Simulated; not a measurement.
Timings for C4H5N: LDA, CCSD(T) and more

C4H5N (SMILES C#CN=CC) has 10 atoms, and is taken here as neutral and with spin multiplicity 1. A run at the CCSD(T)/def2-TZVPP level (225 basis functions) finished in 2.0 min, on 2 threads of an Arm Neoverse V2.

Neighbour distances: C–N 1.27 to 1.33 Å, C–C 1.21 to 1.48 Å, C–H 1.06 to 1.09 Å. Single points, run with an electronic-structure code. Each run used 2 threads of an Arm Neoverse V2.

Method     Basis                       Energy (hartree)  Correlation energy (hartree)  HOMO–LUMO gap (eV)  Dipole (D)  Wall time  Notes
LDA        def2-TZVPP (225 functions)  −208.27695        –                             3.32                –           1.2 s
BLYP-D4    def2-TZVPP (225 functions)  −210.11030        –                             3.40                –           2.3 s
B97M-V     def2-TZVPP (225 functions)  −210.16654        –                             3.99                –           10 s
r²SCAN-D4  def2-TZVPP (225 functions)  −210.04475        –                             3.80                2.57        5.0 s      also forces
HSE06-D4   def2-TZVPP (225 functions)  −209.90546        –                             4.85                –           3.0 s
PBE0-D4    def2-TZVPP (225 functions)  −209.91754        –                             5.63                –           3.2 s
ωB97X-V    def2-TZVPP (225 functions)  −210.10028        –                             10.17               –           8.5 s
B2PLYP     def2-TZVPP (225 functions)  −209.98907        –                             –                   –           6.0 s      5 frozen orbitals
MP2        def2-QZVPP (435 functions)  −209.71100        −0.88398                      –                   –           27 s       5 frozen orbitals
RPA@PBE    def2-TZVPP (225 functions)  −210.10033        −1.33319                      –                   –           6.5 s      5 frozen orbitals
CCSD(T)    def2-TZVPP (225 functions)  −209.71635        −0.89840                      –                   –           2.0 min    5 frozen orbitals

On like hardware and at like settings, B2PLYP/def2-TZVPP took about 4.8 times as long as LDA/def2-TZVPP, RPA@PBE/def2-TZVPP about 5.2 times and CCSD(T)/def2-TZVPP about 98 times. No ratio to LDA/def2-TZVPP is drawn for r²SCAN-D4/def2-TZVPP or MP2/def2-QZVPP, since the runs differ in settings.

The CCSD(T)/def2-TZVPP run was launched with:
    dft run in.yaml --threads 2 --pin off --events-out ev --progress --plain --max-ram 4352MiB

Each time is the wall time of a single run on a host shared with other jobs, which makes it rough. The program was a development build of December 2026, and later builds may differ in speed. Unless noted, its times include a search for a lower state from other starts. The results hold for the settings shown, and need not be converged.
